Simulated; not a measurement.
# How long does r²SCAN take for Co5NiAl6?

The system is a crystal of composition Co5NiAl6. A run at the r²SCAN level (12 atoms, 14×14×4 k mesh) finished in 6.8 min, on 4 threads of an Intel Xeon at 2.7 GHz.

Cell: 12 atoms, space group P4/mmm, edges of 2.856, 2.856 and 17.218 Å, angles of 90°, 11.70 Å³ per atom. Single points with forces, stress and populations, run with an electronic-structure code. Settings: spin-polarised.
- PBE (plane waves to 420 eV with PAW; 6×6×1 mesh): 8.6 s on 4 threads of an Intel Xeon 6975P-C (Granite Rapids); no gap, pressure 0.6 GPa, largest force 0.109 eV/Å, net moment 1.64 μB
- r²SCAN (plane waves to 500 eV with PAW; 14×14×4 mesh; also bands on a path, DOS and fields on a grid): 6.8 min on 4 threads of an Intel Xeon at 2.7 GHz; no gap, pressure −4.3 GPa, largest force 0.128 eV/Å, net moment 1.18 μB

No cost ratio is given, since the runs differ in hardware and settings.

The r²SCAN run was launched with `dft run input.yaml --threads 4 --pin off --max-ram 8192MiB --backend cpu --events-out ev --progress --plain --runs-dir out`.

Each time is the wall time of a single run on a host shared with other jobs, which makes it rough. The times of the program are those of a development build of December 2026. With spin, its times can include a search for a lower state. Some runs may not have reached the lowest state. The results hold for the settings shown, and need not be converged.
